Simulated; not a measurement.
# How long does r²SCAN take for Ti2WO4?

The system is a crystal of composition Ti2WO4. A run at the r²SCAN level (7 atoms, 6×6×12 k mesh) finished in 23 s, on 1 thread of an Intel Xeon at 2.7 GHz. Every run below took under five minutes.

Cell: 7 atoms, space group P4/mmm, edges of 5.272, 5.272 and 2.700 Å, angles of 90°, 10.72 Å³ per atom. Single points with forces and stress, computed with an electronic-structure code. Settings: a 6×6×12 k mesh; no spin polarisation. Each run used 1 thread of an Intel Xeon at 2.7 GHz.

| Method | Basis | Gap (eV) | Pressure (GPa) | Largest force (eV/Å) | Wall time | Notes |
| --- | --- | --- | --- | --- | --- | --- |
| PBE | PAW, 420 eV | none | 0.0 | 0.000 | 85 s | also bands on a path, DOS, Bader charges and populations |
| r²SCAN | PAW, 500 eV | none | −5.4 | 0.401 | 23 s |  |

No cost ratio is given, since the runs differ in settings.

The r²SCAN run was launched with `dft run input.yaml --threads 1 --pin off --max-ram 2560MiB --backend cpu --events-out ev --progress --plain --runs-dir out`.

Times are wall-clock times, each measured once on a host shared with other jobs, which makes it rough. The program was a development build of December 2026, and later builds may differ in speed. The results hold for the settings shown, and need not be converged.
